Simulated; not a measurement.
MoPt3 at 9 levels of theory: results, times and hardware

MoPt3 has 4 atoms, and is taken here as neutral and with spin multiplicity 3, which need not be its ground state. A run at the RPA@PBE/def2-TZVP level (160 basis functions) took 13 s, on 4 threads of an Arm Neoverse V2, building on an earlier run.

Neighbour distances: Pt–Pt 2.98 Å, Mo–Pt 2.24 to 2.30 Å. Single points, run with an electronic-structure code. Settings: def2-TZVP (160 functions); unrestricted; no search from other starts; core potential; started from an earlier run. Each one ran with 4 threads of an Arm Neoverse V2.

Method     Energy (hartree)  Correlation energy (hartree)  Wall time  Notes
LDA        −425.70434        –                             2.6 s
PBE-D4     −426.48742        –                             6.0 s
r²SCAN-D4  −426.47923        –                             16 s
HSE06-D4   −426.21289        –                             11 s
PBE0-D4    −426.21114        –                             20 s
ωB97M-V    −425.81247        –                             95 s
PBE-QIDH   −425.55650        –                             24 s       no frozen orbitals
MP2        −424.43821        −1.74117                      16 s       no frozen orbitals
RPA@PBE    −424.94899        −2.44067                      13 s       no frozen orbitals

No ratio to PBE-D4 is drawn for the higher levels, because of a start from an earlier run. ⟨S²⟩ of the unrestricted determinant reaches 3.89, against 2.00 for a pure spin state.

The RPA@PBE run was launched with:
    dft run in.yaml --threads 4 --pin off --events-out ev --progress --plain --max-ram 3916MiB

Each time is the wall time of a single run on a shared host, where other jobs can slow it. The times of the program are those of a development build of December 2026. The results hold for the settings shown, and need not be converged.
